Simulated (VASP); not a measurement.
# The cost of calculations on TiOs3

The system is a crystal of composition TiOs3. A relaxation of cell and atoms at the r²SCAN level (4 atoms, 7×7×7 k mesh) finished in 7.2 min in VASP, with 1 MPI rank on a virtual AMD Turin. Every run below took under ten minutes.

Starting cell: 4 atoms, space group Pm-3m, edges of 3.888 Å, angles of 90°, 14.69 Å³ per atom. Relaxations of cell and atoms, run with VASP 6.6.1. Settings: plane waves to 600 eV with PAW (Os, Ti_sv); no spin polarisation.

| Method | k mesh | Relaxed volume (Å³/atom) | Gap (eV) | Wall time | Hardware |
| --- | --- | --- | --- | --- | --- |
| PBE | 7×7×7 | 14.62 | none | 73 s | 1 MPI rank, Intel Xeon Platinum 8481C (Sapphire Rapids) |
| PBEsol | 11×11×11 | 14.21 | none | 3.7 min | 1 MPI rank, AMD EPYC (Zen 5) |
| r²SCAN | 7×7×7 | 14.44 | none | 7.2 min | 1 MPI rank, virtual AMD Turin |

No ratio to PBE is drawn for r²SCAN, since the runs differ in hardware and settings. The cell relaxes to 14.44 Å³ per atom with r²SCAN, against 14.62 with PBE. The time of r²SCAN includes a first step with PBE, which took 30 s. A busy host probably lengthened the run of r²SCAN.

Each step of the r²SCAN run was launched with `mpirun -np 1 vasp_std > vasp.out`.

Times are wall-clock times, each measured once on a host shared with other jobs, which makes it rough. Results belong to these settings; their convergence is not shown here.
